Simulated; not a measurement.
# The cost of calculations on C5H9Ga

C5H9Ga (SMILES C#[C][Ga]([CH3])[CH2]C) has 15 atoms, and is taken here as neutral and with spin multiplicity 1. A run at the CCSD(T)/def2-SVP level (147 basis functions) took 1.9 min, on 2 threads of an Intel Xeon at 2.5 GHz (Skylake/Cascade Lake). Every run below took under five minutes.

Neighbour distances: Ga–C 1.93 to 1.97 Å, C–C 1.23 to 1.53 Å, C–H 1.08 to 1.11 Å. Single points, computed with an electronic-structure code. Each run used 2 threads of an Intel Xeon at 2.5 GHz (Skylake/Cascade Lake).

| Method | Basis | Energy (hartree) | Correlation energy (hartree) | Wall time | Notes |
| --- | --- | --- | --- | --- | --- |
| MP2 | def2-TZVPP (329 functions) | −2118.91025 | −1.06397 | 51 s | 14 frozen orbitals |
| CCSD(T) | def2-SVP (147 functions) | −2118.36236 | −0.98045 | 1.9 min | 14 frozen orbitals |

No ratio is drawn from the two times, since the runs differ in settings.

Another geometry was used too. Neighbour distances: Ga–C 1.98 to 2.06 Å, C–C 1.21 to 1.53 Å, C–H 1.06 to 1.10 Å. Single point, run with an electronic-structure code. Settings: def2-SVP (147 functions); no search from other starts. r²SCAN-D4 took 12 s on 2 threads of an Intel Xeon at 2.5 GHz (Skylake/Cascade Lake). Result: energy −2120.21120 hartree, HOMO–LUMO gap 4.42 eV.

The CCSD(T)/def2-SVP run was launched with `dft run input.yaml --threads 2 --pin off --max-ram 5220MiB --events-out events.jsonl --progress --plain --runs-dir runs`.

Each time is the wall time of a single run on a shared host, where other jobs can slow it. The times of the program are those of a development build of December 2026. Unless noted, its times include a search for a lower state from other starts. Results belong to these settings; their convergence is not shown here.
